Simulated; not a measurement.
# C2H3MgSi: results and run times by method

C2H3MgSi (SMILES C#C[SiH][MgH]) has 7 atoms, and is taken here as neutral and with spin multiplicity 2. A run at the r²SCAN-D4/def2-SVP level (79 basis functions) needed 5.4 s, on 1 thread of an Arm Neoverse V1.

Neighbour distances include: Mg–Si 2.46 Å, Si–C 1.87 Å, C–C 1.21 Å, Si–H 1.51 Å. Single points, run with an electronic-structure code. Settings: unrestricted. Each run used 1 thread of an Arm Neoverse V1.
- r²SCAN-D4 (def2-SVP, 79 functions; no search from other starts): 5.4 s; energy −567.13794 hartree
- HF (STO-3G, 31 functions): 0.28 s; energy −559.11760 hartree

No ratio is drawn from the two times, since the runs differ in settings. ⟨S²⟩ of the unrestricted determinant reaches 0.99, against 0.75 for a pure spin state.

The r²SCAN-D4/def2-SVP run was launched with `dft run input.yaml --threads 1 --pin off --max-ram 2610MiB --events-out events.jsonl --progress --plain --runs-dir runs`.

Times are wall-clock times, each measured once on a shared host, where other jobs can slow it. The times of the program are those of a development build of December 2026. Unless noted, its times include a search for a lower state from other starts. Results belong to these settings; their convergence is not shown here.
